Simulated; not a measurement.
C4H7F3S: results and run times by method

C4H7F3S (SMILES CC(C)SC(F)(F)F) has 15 atoms, and is taken here as neutral and with spin multiplicity 1. A run at the CCSD(T)/def2-SVP level (151 basis functions) took 58 s, on 4 threads of an Arm Neoverse V1. Every run below took under a minute.

Neighbour distances: C–S 1.82 to 1.86 Å, C–F 1.34 to 1.36 Å, C–C 1.53 Å, C–H 1.11 Å. Single points, run with an electronic-structure code. Each run used 4 threads of an Arm Neoverse V1.

Method   Basis                       Energy (hartree)  Correlation energy (hartree)  Wall time  Notes
MP2      def2-TZVPP (357 functions)  −853.20378        −1.60628                      11 s       12 frozen orbitals
CCSD(T)  def2-SVP (151 functions)    −852.25508        −1.34398                      58 s       12 frozen orbitals

No ratio is drawn from the two times, since the runs differ in settings.

Another geometry was used too. Neighbour distances: C–S 1.82 to 1.86 Å, C–F 1.33 to 1.34 Å, C–C 1.52 Å, C–H 1.09 Å. Single point, run with an electronic-structure code. Settings: def2-SVP (151 functions); no search from other starts. r²SCAN-D4 took 2.3 s on 4 threads of an Arm Neoverse V1. Result: energy −853.65455 hartree.

The CCSD(T)/def2-SVP run was launched with:
    dft run input.yaml --threads 4 --pin off --max-ram 7830MiB --events-out events.jsonl --progress --plain --runs-dir runs

Times are wall-clock times, each measured once on a host shared with other jobs, which makes it rough. The times of the program are those of a development build of December 2026. Unless noted, its times include a search for a lower state from other starts. The results hold for the settings shown, and need not be converged.
